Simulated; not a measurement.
CdCl2: results and run times by method

CdCl2 has 3 atoms, and is taken here with a charge of −1 and with spin multiplicity 4, which need not be its ground state. A run at the CCSD(T)/def2-TZVPD level (132 basis functions) needed 34 s, on 4 threads of an Arm Neoverse V1, building on an earlier run.

Neighbour distances: Cd–Cl 2.74 Å. Single points, computed with an electronic-structure code. Settings: unrestricted; no search from other starts. Each run used 4 threads of an Arm Neoverse V1.

Method      Basis                       Energy (hartree)  Correlation energy (hartree)  Wall time  Notes
BLYP-D4     def2-TZVPD (132 functions)  −1088.12416       –                             4.7 s      core potential; started from an earlier run
PBE-D4      def2-TZVPD (132 functions)  −1087.79066       –                             4.0 s      core potential; started from an earlier run
r²SCAN-D4   def2-TZVPD (132 functions)  −1088.15699       –                             11 s       core potential; started from an earlier run
HF          STO-3G (45 functions)       −6320.56373       –                             1.3 s
LC-ωPBE     def2-TZVPD (132 functions)  −1087.89911       –                             7.0 s      core potential; started from an earlier run
PBE0-D4     def2-TZVPD (132 functions)  −1087.84264       –                             6.5 s      core potential; started from an earlier run
r²SCAN0-D4  def2-TZVPD (132 functions)  −1088.10523       –                             14 s       core potential; started from an earlier run
PBE-QIDH    def2-TZVPD (132 functions)  −1087.53155       –                             35 s       10 frozen orbitals; core potential; started from an earlier run
RPA@PBE     def2-TZVPD (132 functions)  −1087.09290       −1.30660                      4.4 s      10 frozen orbitals; core potential; started from an earlier run
CCSD(T)     def2-TZVPD (132 functions)  −1086.73810       −0.87277                      34 s       10 frozen orbitals; core potential; started from an earlier run

No ratio to PBE-D4/def2-TZVPD is drawn for the higher levels, because of different settings or a start from an earlier run. The highest filled level lies above zero in at least one run, where the extra charge is then held only by the finite basis.

The CCSD(T)/def2-TZVPD run was launched with:
    dft run in.yaml --threads 4 --pin off --events-out ev --progress --plain --max-ram 3916MiB

Each time is the wall time of a single run on a shared host, where other jobs can slow it. The times of the program are those of a development build of December 2026. Results belong to these settings; their convergence is not shown here.
